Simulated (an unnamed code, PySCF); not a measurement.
# Timings for CH5BOZn: LDA, CCSD(T) and more

CH5BOZn (SMILES CO[BH][ZnH]) has 9 atoms, and is taken here as neutral and with spin multiplicity 1. A run at the CCSD(T)/def2-TZVPP level (227 basis functions) needed 86 s in the unnamed code, on 4 threads of an Arm Neoverse V2.

Neighbour distances include: Zn–B 2.09 Å, C–O 1.42 Å, B–O 1.35 Å, Zn–H 1.56 Å. Single points, run with the unnamed code. Hardware for each run: 4 threads of an Arm Neoverse V2.

| Method | Basis | Energy (hartree) | Correlation energy (hartree) | HOMO–LUMO gap (eV) | Dipole (D) | Wall time | Notes |
| --- | --- | --- | --- | --- | --- | --- | --- |
| LDA | def2-TZVPP (227 functions) | −1916.52120 | – | 3.15 | – | 0.90 s |  |
| BLYP-D4 | def2-TZVPP (227 functions) | −1920.68154 | – | 3.27 | – | 1.8 s |  |
| B97M-V | def2-TZVPP (227 functions) | −1920.26433 | – | 3.66 | – | 7.5 s |  |
| r²SCAN-D4 | def2-TZVPP (227 functions) | −1920.53502 | – | 3.73 | 2.37 | 3.5 s | also forces |
| BHLYP-D4 | def2-TZVPP (227 functions) | −1920.51878 | – | 7.01 | – | 2.4 s |  |
| HSE06-D4 | def2-TZVPP (227 functions) | −1920.20604 | – | 4.43 | – | 2.3 s |  |
| PBE0-D4 | def2-TZVPP (227 functions) | −1920.21604 | – | 5.20 | – | 2.1 s |  |
| B2PLYP | def2-TZVPP (227 functions) | −1920.23611 | – | – | – | 3.9 s | 12 frozen orbitals |
| MP2 | def2-QZVPP (421 functions) | −1919.32039 | −1.09899 | – | – | 14 s | 12 frozen orbitals |
| RPA@PBE | def2-TZVPP (227 functions) | −1919.61084 | −1.50886 | – | – | 3.7 s | 12 frozen orbitals |
| CCSD(T) | def2-TZVPP (227 functions) | −1919.21831 | −1.04495 | – | – | 86 s | 12 frozen orbitals |

At the same numerical settings on the same kind of machine, B2PLYP/def2-TZVPP took about 2.2 times as long as BLYP-D4/def2-TZVPP, RPA@PBE/def2-TZVPP about 2.1 times and CCSD(T)/def2-TZVPP about 49 times. No ratio to BLYP-D4/def2-TZVPP is drawn for r²SCAN-D4/def2-TZVPP or MP2/def2-QZVPP, since the runs differ in settings.

Another geometry was used too. Neighbour distances include: Zn–B 2.01 Å, C–O 1.42 Å, B–O 1.34 Å, Zn–H 1.58 Å. Single points with forces, run with PySCF 2.14.0. Each run used 1 thread of an Intel Xeon at 2.7 GHz.

| Method | Basis | Energy (hartree) | Correlation energy (hartree) | HOMO–LUMO gap (eV) | Dipole (D) | Notes |
| --- | --- | --- | --- | --- | --- | --- |
| SVWN5 | def2-SVPD (137 functions) | −1916.11261 | – | 3.06 | 2.37 |  |
| HF | def2-SVP (98 functions) | −1917.74262 | – | 11.41 | 1.90 |  |
| TPSSh | def2-SVPD (137 functions) | −1920.21776 | – | 4.22 | 2.22 |  |
| MP2 | def2-SVP (98 functions) | −1918.53291 | −0.79029 | – | – | 8 frozen orbitals |

The CCSD(T)/def2-TZVPP run was launched with `dft run in.yaml --threads 4 --pin off --events-out ev --progress --plain --max-ram 10444MiB`.

Times are wall-clock times, each measured once on a host shared with other jobs, which makes it rough. The times of the unnamed code are those of a development build of December 2026. Unless noted, its times include a search for a lower state from other starts. The results hold for the settings shown, and need not be converged.
